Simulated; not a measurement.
NaAlNH2 at 6 levels of theory: results, times and hardware

NaAlNH2 has 5 atoms, and is taken here as neutral and with spin multiplicity 2. A run at the CCSD(T)/def2-TZVPP level (133 basis functions) needed 46 s, on 2 threads of an Arm Neoverse V2.

Neighbour distances include: Na–Al 2.86 Å, Al–N 1.74 Å, Na–N 2.16 Å, Al–H 1.68 Å. Single points, computed with an electronic-structure code. Settings: def2-TZVPP (133 functions); unrestricted. Each run used 2 threads of an Arm Neoverse V2.

Method     Energy (hartree)  Correlation energy (hartree)  Wall time  Notes
PBE-D4     −460.38197        –                             2.2 s
r²SCAN-D4  −460.61358        –                             6.5 s
B3LYP-D4   −460.74069        –                             3.5 s
PBE0-D4    −460.41622        –                             2.7 s
ωB97M-V    −460.63853        –                             12 s
CCSD(T)    −459.90074        −0.49667                      46 s       7 frozen orbitals

No ratio to PBE-D4 is drawn for the higher levels, because of different settings or searches for a lower state.

The CCSD(T) run was launched with:
    dft run in.yaml --threads 2 --pin off --events-out ev --progress --plain --max-ram 4352MiB

Each time is the wall time of a single run on a shared host, where other jobs can slow it. The times of the program are those of a development build of December 2026. Unless noted, its times include a search for a lower state from other starts. Results belong to these settings; their convergence is not shown here.
